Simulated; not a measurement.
# How long does PBE0 take for C4H2O4Ru?

C4H2O4Ru has 11 atoms, and is taken here with a charge of −1 and with spin multiplicity 2. A run at the PBE0-D4/def2-TZVPD level (366 basis functions) took 3.7 min, on 4 threads of an Arm Neoverse V1. Every run below took under five minutes.

Neighbour distances: Ru–C 1.93 to 1.96 Å, C–O 1.15 Å, Ru–H 1.65 Å. Single points, run with an electronic-structure code. Settings: def2-TZVPD (366 functions); unrestricted; no search from other starts; core potential. Each one ran with 4 threads of an Arm Neoverse V1.

| Method | Energy (hartree) | Wall time | Notes |
| --- | --- | --- | --- |
| PBE-D4 | −549.31680 | 37 s | started from an earlier run |
| r²SCAN-D4 | −549.57233 | 83 s | started from an earlier run |
| PBE0-D4 | −549.21760 | 3.7 min |  |

No ratio to PBE-D4 is drawn for r²SCAN-D4 or PBE0-D4, because of different settings or a start from an earlier run. The highest filled level lies above zero in at least one run, where the extra charge is then held only by the finite basis.

The PBE0-D4 run was launched with `dft run in.yaml --threads 4 --pin off --events-out ev --progress --plain --max-ram 4787MiB`.

Times are wall-clock times, each measured once on a shared host, where other jobs can slow it. The program was a development build of December 2026, and later builds may differ in speed. Results belong to these settings; their convergence is not shown here.
